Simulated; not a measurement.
# The cost of calculations on BNH2Se

BNH2Se has 5 atoms, and is taken here as neutral and with spin multiplicity 1. A run at the CCSD(T)/def2-TZVPP level (138 basis functions) finished in 8.5 s, on 2 threads of an Arm Neoverse V1. Every run below took under ten seconds.

Neighbour distances: N–Se 1.78 Å, B–N 1.24 Å, Se–H 1.47 Å, B–H 1.17 Å. Single points, run with an electronic-structure code. Settings: def2-TZVPP (138 functions). Each run used 2 threads of an Arm Neoverse V1.
- PBE-D4: 1.4 s; energy −2481.90314 hartree
- r²SCAN-D4: 3.1 s; energy −2482.30464 hartree
- B3LYP-D4: 2.0 s; energy −2482.41560 hartree
- PBE0-D4: 1.9 s; energy −2481.98158 hartree, HOMO–LUMO gap 5.86 eV
- ωB97M-V: 6.5 s; energy −2482.20121 hartree
- CCSD(T) (11 frozen orbitals): 8.5 s; energy −2480.75695 hartree, correlation energy −0.60604 hartree

On like hardware and at like settings, r²SCAN-D4 took about 2.1 times as long as PBE-D4, ωB97M-V about 4.5 times and CCSD(T) about 5.9 times.

The CCSD(T) run was launched with `dft run in.yaml --threads 2 --pin off --events-out ev --progress --plain --max-ram 4352MiB`.

Each time is the wall time of a single run on a shared host, where other jobs can slow it. The program was a development build of December 2026, and later builds may differ in speed. Unless noted, its times include a search for a lower state from other starts. Results belong to these settings; their convergence is not shown here.
